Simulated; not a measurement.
# What r²SCAN and PBE0 cost for NaGeSiH5

NaGeSiH5 (SMILES [Na][GeH2][SiH3]) has 8 atoms, and is taken here as neutral and with spin multiplicity 3, which need not be its ground state. A run at the PBE0/def2-TZVPD level (177 basis functions) needed 34 s, on 1 thread of an Intel Xeon at 2.5 GHz (Skylake/Cascade Lake). Every run below took under a minute.

Neighbour distances: Ge–Si 2.39 Å, Na–Ge 2.75 Å, Ge–H 1.56 Å, Si–H 1.50 Å. Single point, computed with an electronic-structure code. Settings: def2-TZVPD (177 functions); unrestricted. PBE0 took 34 s on 1 thread of an Intel Xeon at 2.5 GHz (Skylake/Cascade Lake). Result: energy −2531.21701 hartree.

Another geometry was used too. Neighbour distances: Ge–Si 2.32 Å, Na–Ge 2.66 Å, Ge–H 1.56 Å, Si–H 1.46 to 1.47 Å. Single point, computed with an electronic-structure code. Settings: def2-SVP (90 functions); unrestricted; no search from other starts. r²SCAN-D4 took 10 s on 1 thread of an Intel Xeon at 2.5 GHz (Skylake/Cascade Lake). Result: energy −2531.20376 hartree.

The PBE0/def2-TZVPD run was launched with `dft run input.yaml --threads 1 --pin off --max-ram 2610MiB --events-out events.jsonl --progress --plain --runs-dir runs`.

Each time is the wall time of a single run on a shared host, where other jobs can slow it. The times of the program are those of a development build of December 2026. Unless noted, its times include a search for a lower state from other starts. The results hold for the settings shown, and need not be converged.
